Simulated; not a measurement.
# How long does MP2 take for C2H5O3?

C2H5O3 (SMILES O[CH]C(O)O) has 10 atoms, and is taken here as neutral and with spin multiplicity 2. A run at the MP2/def2-TZVPP level (225 basis functions) needed 5.7 s, on 2 threads of an Arm Neoverse V2. Every run below took under a minute.

Neighbour distances: C–O 1.35 to 1.41 Å, C–C 1.49 Å, O–H 0.96 to 0.97 Å, C–H 1.09 to 1.11 Å. Single points, computed with an electronic-structure code. Settings: unrestricted. Each run used 2 threads of an Arm Neoverse V2.

| Method | Basis | Energy (hartree) | Correlation energy (hartree) | Dipole (D) | Wall time | Notes |
| --- | --- | --- | --- | --- | --- | --- |
| PBE0 | def2-TZVPD (239 functions) | −304.63092 | – | 1.39 | 8.7 s | also forces |
| MP2 | def2-TZVPP (225 functions) | −304.34441 | −1.03071 | – | 5.7 s | 5 frozen orbitals |
| CCSD(T) | def2-SVP (95 functions) | −303.81459 | −0.86838 | – | 25 s | 5 frozen orbitals |

No ratio to PBE0/def2-TZVPD is drawn for MP2/def2-TZVPP or CCSD(T)/def2-SVP, since the runs differ in settings.

Another geometry was used too. Neighbour distances: C–O 1.36 to 1.41 Å, C–C 1.49 Å, O–H 0.97 Å, C–H 1.07 to 1.11 Å. Single point, run with an electronic-structure code. Settings: def2-SVP (95 functions); unrestricted; no search from other starts. r²SCAN-D4 took 2.3 s on 2 threads of an Arm Neoverse V2. Result: energy −304.43896 hartree.

The MP2/def2-TZVPP run was launched with `dft run input.yaml --threads 2 --pin off --max-ram 4350MiB --events-out events.jsonl --progress --plain --runs-dir runs`.

Each time is the wall time of a single run on a shared host, where other jobs can slow it. The times of the program are those of a development build of December 2026. Unless noted, its times include a search for a lower state from other starts. The results hold for the settings shown, and need not be converged.
